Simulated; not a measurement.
How long does r²SCAN take for C3H4Cu?

C3H4Cu has 8 atoms, and is taken here as neutral and with spin multiplicity 2. A run at the r²SCAN-D4/def2-SVP level (93 basis functions) finished in 3.9 s, on 2 threads of an Arm Neoverse V1.

Neighbour distances: Cu–C 1.99 Å, C–C 1.31 to 1.51 Å, Cu–H 1.55 Å, C–H 1.06 to 1.11 Å. Single points, computed with an electronic-structure code. Settings: unrestricted. Each one ran with 2 threads of an Arm Neoverse V1.

Method     Basis                    Energy (hartree)  Wall time  Notes
r²SCAN-D4  def2-SVP (93 functions)  −1756.66600       3.9 s      no search from other starts
HF         STO-3G (37 functions)    −1734.86299       4.5 s

No ratio is drawn from the two times, since the runs differ in settings. ⟨S²⟩ of the unrestricted determinant reaches 2.13, against 0.75 for a pure spin state.

The r²SCAN-D4/def2-SVP run was launched with:
    dft run input.yaml --threads 2 --pin off --max-ram 4350MiB --events-out events.jsonl --progress --plain --runs-dir runs

Each time is the wall time of a single run on a shared host, where other jobs can slow it. The times of the program are those of a development build of December 2026. Unless noted, its times include a search for a lower state from other starts. The results hold for the settings shown, and need not be converged.
